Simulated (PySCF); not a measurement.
# C3H9NSi2 at 3 levels of theory: results, times and hardware

C3H9NSi2 (SMILES C[SiH2]C[SiH2]C#N) has 15 atoms, and is taken here as neutral and with spin multiplicity 1. An NMR calculation at the PBE0/pcSseg-1 level (161 basis functions) took 25 s in PySCF, on 1 thread of an Arm Neoverse N1. Every run below took under a minute.

Neighbour distances: Si–C 1.87 to 1.91 Å, C–N 1.15 Å, Si–H 1.47 Å, C–H 1.09 Å. NMR calculations, run with PySCF 2.14.0 (with in-house routines). Settings: density fitting. Hardware for each run: 1 thread of an Arm Neoverse N1.
- LDA (pcSseg-1, 161 functions; also field gradients): 32 s; mean C shielding 145.6 ppm, mean H shielding 28.93 ppm, HOMO–LUMO gap 6.19 eV
- B97-2 (def2-SVPD, 200 functions; continuum solvent, acetonitrile; also field gradients): 40 s; mean C shielding 157.9 ppm, mean H shielding 29.70 ppm, HOMO–LUMO gap 7.93 eV
- PBE0 (pcSseg-1, 161 functions): 25 s; mean C shielding 149.5 ppm, mean H shielding 29.55 ppm, HOMO–LUMO gap 8.57 eV

No ratio to LDA/pcSseg-1 is drawn for B97-2/def2-SVPD or PBE0/pcSseg-1, since the runs differ in settings.

Each time is the wall time of a single run on a host shared with other jobs, which makes it rough. Results belong to these settings; their convergence is not shown here.
